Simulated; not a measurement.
# What BLYP and CCSD(T) cost for Si2N2H8O

Si2N2H8O (SMILES N[SiH](O)N[SiH3]) has 13 atoms, and is taken here as neutral and with spin multiplicity 1. A run at the CCSD(T)/def2-TZVPP level (289 basis functions) needed 3.3 min, on 4 threads of an AMD EPYC 7B13 (Zen 3). Every run below took under five minutes.

Neighbour distances include: Si–O 1.65 Å, Si–N 1.70 to 1.73 Å, Si–H 1.48 to 1.49 Å, O–H 0.96 Å. Single points, computed with an electronic-structure code. Each one ran with 4 threads of an AMD EPYC 7B13 (Zen 3).

| Method | Basis | Energy (hartree) | Correlation energy (hartree) | HOMO–LUMO gap (eV) | Dipole (D) | Wall time | Notes |
| --- | --- | --- | --- | --- | --- | --- | --- |
| BLYP-D4 | def2-TZVPP (289 functions) | −768.72721 | – | 5.66 | – | 2.2 s |  |
| revPBE-D4 | def2-TZVPP (289 functions) | −768.60738 | – | 5.77 | – | 2.2 s |  |
| B97M-V | def2-TZVPP (289 functions) | −768.58244 | – | 6.30 | – | 7.0 s |  |
| r²SCAN-D4 | def2-TZVPP (289 functions) | −768.62299 | – | 6.52 | 2.56 | 4.6 s | also forces |
| CAM-B3LYP-D4 | def2-TZVPP (289 functions) | −768.72642 | – | 10.16 | – | 4.1 s |  |
| HSE06-D4 | def2-TZVPP (289 functions) | −768.29906 | – | 7.13 | – | 3.9 s |  |
| PBE0-D4 | def2-TZVPP (289 functions) | −768.32233 | – | 7.90 | – | 3.4 s |  |
| PBE-QIDH | def2-TZVPP (289 functions) | −768.12740 | – | – | – | 6.0 s | 13 frozen orbitals |
| MP2 | def2-QZVPP (551 functions) | −767.56059 | −0.98579 | – | – | 26 s | 13 frozen orbitals |
| RPA@PBE | def2-TZVPP (289 functions) | −767.99634 | −1.51577 | – | – | 6.5 s | 13 frozen orbitals |
| CCSD(T) | def2-TZVPP (289 functions) | −767.54223 | −0.99592 | – | – | 3.3 min | 13 frozen orbitals |

On like hardware and at like settings, PBE-QIDH/def2-TZVPP took about 2.7 times as long as BLYP-D4/def2-TZVPP, RPA@PBE/def2-TZVPP about 3.0 times and CCSD(T)/def2-TZVPP about 89 times. No ratio to BLYP-D4/def2-TZVPP is drawn for r²SCAN-D4/def2-TZVPP or MP2/def2-QZVPP, since the runs differ in settings.

The CCSD(T)/def2-TZVPP run was launched with `dft run in.yaml --threads 4 --pin off --events-out ev --progress --plain --max-ram 10444MiB`.

Each time is the wall time of a single run on a shared host, where other jobs can slow it. The program was a development build of December 2026, and later builds may differ in speed. Unless noted, its times include a search for a lower state from other starts. Results belong to these settings; their convergence is not shown here.
